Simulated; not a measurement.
# What PBEsol and HSE06 cost for Mg8Ga16SbO31

The system is a supercell of composition Mg8Ga16SbO31 with a charge of −1 per cell. A relaxation of the atoms at the HSE06 level (56 atoms, 1×1×1 shifted k mesh) finished in 23 s, on one NVIDIA GB200 GPU and 8 threads of an Arm Neoverse V2.

Starting cell: 56 atoms, edges of 8.360 Å, angles of 90°, 10.43 Å³ per atom. Relaxation of the atoms, run with an electronic-structure code. Further output: populations and analysis of states. Settings: plane waves to 420 eV with PAW; a 1×1×1 shifted k mesh; no spin polarisation; symmetry off. HSE06 took 23 s on one NVIDIA GB200 GPU and 8 threads of an Arm Neoverse V2. Result: gap 3.57 eV.

Starting cell: 56 atoms, edges of 8.360 Å, angles of 90°, 10.43 Å³ per atom. Its atoms' positions may differ from those above. Relaxation of the atoms, computed with an electronic-structure code. Further output: populations. Settings: plane waves to 420 eV with PAW; a 1×1×1 shifted k mesh; no spin polarisation; symmetry off. PBEsol took 7.1 s on one NVIDIA GB200 GPU and 8 threads of an Arm Neoverse V2. Result: gap 2.29 eV.

The HSE06 run was launched with `dft run in.yaml --threads 8 --pin off --max-ram 118750MiB --runs-dir r --events-out ev --progress --plain --backend cuda --devices 0, --max-vram 170GiB`.

Each time is the wall time of a single run on a shared host, where other jobs can slow it. Other jobs may have used the GPU too. The times of the program are those of a development build of December 2026. Gaps lie between the cell's highest filled and lowest empty level on the k mesh. The 1×1×1 mesh is coarse, and a denser one would cost more. The results hold for the settings shown, and need not be converged.
